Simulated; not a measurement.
# The cost of calculations on Pb8Se5S3

The system is a periodic cell of composition Pb8Se5S3. A run at the r²SCAN level (64 atoms, 1×1×1 shifted k mesh) finished in 11 s, on one NVIDIA H100 GPU and 4 threads of an AMD EPYC 7R13 (Zen 3). Every run below took under a minute.

Cell: 64 atoms, space group P1, edges of 12.054 Å, angles of 90°, 27.37 Å³ per atom. Single point with forces, populations and analysis of states, computed with an electronic-structure code. Settings: plane waves to 500 eV with PAW; a 1×1×1 shifted k mesh; no spin polarisation; symmetry off. r²SCAN took 11 s on one NVIDIA H100 GPU and 4 threads of an AMD EPYC 7R13 (Zen 3). Result: gap 1.67 eV, largest force 0.032 eV/Å.

Starting cell: 64 atoms, space group P1, edges of 12.048 Å, angles of 90°, 27.33 Å³ per atom. Relaxation of the atoms and part of the cell, computed with an electronic-structure code. Further output: populations and fields on a grid. Settings: plane waves to 420 eV with PAW; a 1×1×1 shifted k mesh; no spin polarisation; symmetry off. PBEsol took 12 s on one NVIDIA H100 GPU and 4 threads of an AMD EPYC 7R13 (Zen 3). Result: relaxed volume 27.37 Å³/atom, gap 1.40 eV.

The r²SCAN run was launched with `dft run in.yaml --threads 4 --pin off --max-ram 42750MiB --runs-dir r --events-out ev --progress --plain --backend cuda --devices 0, --max-vram 37GiB`.

Each time is the wall time of a single run on a shared host, where other jobs can slow it. Other jobs may have used the GPU too. The times of the program are those of a development build of December 2026. Gaps are read on the k mesh, which can miss the band edges. Results belong to these settings; their convergence is not shown here.
